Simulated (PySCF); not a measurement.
# The cost of calculations on CH3F2InO

CH3F2InO has 8 atoms, and is taken here as neutral and with spin multiplicity 1. A run at the CCSD(T)/def2-SVP level (97 basis functions) needed 2.5 min in PySCF, on 2 threads of an Intel Xeon Platinum 8259CL (Cascade Lake). Every run below took under five minutes.

Neighbour distances: In–F 1.92 to 1.94 Å, In–O 1.95 Å, C–O 1.41 Å, C–H 1.09 to 1.10 Å. Single points, run with PySCF 2.14.0. Settings: density fitting; core potential. Hardware for each run: 2 threads of an Intel Xeon Platinum 8259CL (Cascade Lake).

| Method | Basis | Energy (hartree) | Correlation energy (hartree) | HOMO–LUMO gap (eV) | Dipole (D) | Wall time | Notes |
| --- | --- | --- | --- | --- | --- | --- | --- |
| PBE-D4 | def2-TZVPP (216 functions) | −504.83595 | – | 3.25 | 2.52 | 25 s |  |
| SVWN5 | def2-TZVPP (216 functions) | −502.66827 | – | 3.08 | 2.68 | 18 s |  |
| r²SCAN-D4 | def2-TZVPP (216 functions) | −505.07949 | – | 3.78 | 2.52 | 41 s |  |
| B3LYP-D4 | def2-TZVPP (216 functions) | −505.22561 | – | 5.15 | 2.55 | 19 s |  |
| PBE0-D4 | def2-TZVPP (216 functions) | −504.82987 | – | 5.73 | 2.49 | 19 s |  |
| ωB97M-V | def2-TZVPP (216 functions) | −505.00528 | – | 10.11 | 2.40 | 1.8 min |  |
| B2PLYP | def2-TZVPP (216 functions) | −504.74893 | – | – | – | 18 s | 8 frozen orbitals |
| MP2 | def2-TZVPP (216 functions) | −503.94819 | −1.19450 | – | – | 5.7 s | 8 frozen orbitals |
| CCSD(T) | def2-SVP (97 functions) | −503.17370 | −0.82844 | – | – | 2.5 min | 8 frozen orbitals |

At the same numerical settings on the same kind of machine, ωB97M-V/def2-TZVPP took about 4.3 times as long as PBE-D4/def2-TZVPP, B2PLYP/def2-TZVPP about 0.72 times and MP2/def2-TZVPP about 0.23 times. A ratio under one can come from fewer iterations or a quieter host. No ratio to PBE-D4/def2-TZVPP is drawn for CCSD(T)/def2-SVP, since the runs differ in settings.

The CCSD(T)/def2-SVP run was launched with `python input.py`.

Times are wall-clock times, each measured once on a host shared with other jobs, which makes it rough. The results hold for the settings shown, and need not be converged.
